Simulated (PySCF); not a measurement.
How long does PBE0 take for C2H8N2Si2?

C2H8N2Si2 has 14 atoms, and is taken here as neutral and with spin multiplicity 1. An NMR calculation at the PBE0/pcSseg-1 level (156 basis functions) finished in 15 s in PySCF, on 1 thread of an Arm Neoverse V2. Every run below took under five minutes.

Neighbour distances include: Si–Si 2.55 Å, Si–N 1.74 to 1.75 Å, Si–C 1.87 Å, C–C 1.34 Å. NMR calculations, run with PySCF 2.14.0 (with in-house routines). Settings: density fitting. Hardware for each run: 1 thread of an Arm Neoverse V2.

Method  Basis                     Mean C shielding (ppm)  Mean H shielding (ppm)  HOMO–LUMO gap (eV)  Wall time  Notes
KT2     pcSseg-2 (342 functions)  43.2                    26.39                   4.13                72 s
PBE0    pcSseg-1 (156 functions)  37.3                    26.49                   6.50                15 s       continuum solvent, dimethylsulfoxide

No cost ratio is given, since the runs differ in settings.

Each time is the wall time of a single run on a host shared with other jobs, which makes it rough. The results hold for the settings shown, and need not be converged.
